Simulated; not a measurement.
# How long does CCSD(T) take for C5H8O3?

C5H8O3 (SMILES CCC(=O)OCC=O) has 16 atoms, and is taken here as neutral and with spin multiplicity 1. A run at the CCSD(T)/def2-SVP level (152 basis functions) took 71 s, on 2 threads of an Intel Xeon Platinum 8259CL (Cascade Lake). Every run below took under five minutes.

Neighbour distances: C–O 1.20 to 1.41 Å, C–C 1.51 to 1.53 Å, C–H 1.10 to 1.12 Å. Single points, computed with an electronic-structure code. Each run used 2 threads of an Intel Xeon Platinum 8259CL (Cascade Lake).
- MP2 (def2-TZVPP, 360 functions; 8 frozen orbitals): 21 s; energy −420.27364 hartree, correlation energy −1.51397 hartree
- CCSD(T) (def2-SVP, 152 functions; 8 frozen orbitals): 71 s; energy −419.58867 hartree, correlation energy −1.31708 hartree

No cost ratio is given, since the runs differ in settings.

Another geometry was used too. Neighbour distances: C–O 1.19 to 1.41 Å, C–C 1.51 to 1.53 Å, C–H 1.09 to 1.11 Å. Single point, run with an electronic-structure code. Settings: def2-SVP (152 functions); no search from other starts. r²SCAN-D4 took 3.6 s on 2 threads of an Intel Xeon Platinum 8259CL (Cascade Lake). Result: energy −420.47595 hartree, HOMO–LUMO gap 4.63 eV.

The CCSD(T)/def2-SVP run was launched with `dft run input.yaml --threads 2 --pin off --max-ram 5220MiB --events-out events.jsonl --progress --plain --runs-dir runs`.

Times are wall-clock times, each measured once on a host shared with other jobs, which makes it rough. The times of the program are those of a development build of December 2026. Unless noted, its times include a search for a lower state from other starts. The results hold for the settings shown, and need not be converged.
